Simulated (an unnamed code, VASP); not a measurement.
How long does r²SCAN take for ZnP2Te?

The system is a crystal of composition ZnP2Te. A relaxation of cell and atoms at the r²SCAN+rVV10 level (4 atoms, 8×8×8 k mesh) needed 35 s in the unnamed code, on 2 threads of an AMD EPYC 7R13 (Zen 3).

Starting cell: 4 atoms, space group R-3m, edges of 6.376 Å, angles of 34.5°, 18.56 Å³ per atom. Relaxation of cell and atoms, run with the unnamed code. Settings: plane waves to 500 eV with PAW; an 8×8×8 k mesh; no spin polarisation. r²SCAN+rVV10 took 35 s on 2 threads of an AMD EPYC 7R13 (Zen 3). Result: relaxed volume 18.93 Å³/atom, no gap.

The cell is the same as at the start above. Single point with forces and stress, computed with VASP 6.6.1. Settings: plane waves to 500 eV with PAW (P, Te, Zn); a 6×6×6 k mesh; no spin polarisation; PBEsol. Result: no gap, pressure 0.2 GPa, largest force 0.015 eV/Å.

The r²SCAN+rVV10 run was launched with:
    dft run input.yaml --threads 2 --pin off --max-ram 20275MiB --backend cpu --events-out ev --progress --plain --runs-dir out

Times are wall-clock times, each measured once on a host shared with other jobs, which makes it rough. The times of the unnamed code are those of a development build of December 2026. The results hold for the settings shown, and need not be converged.
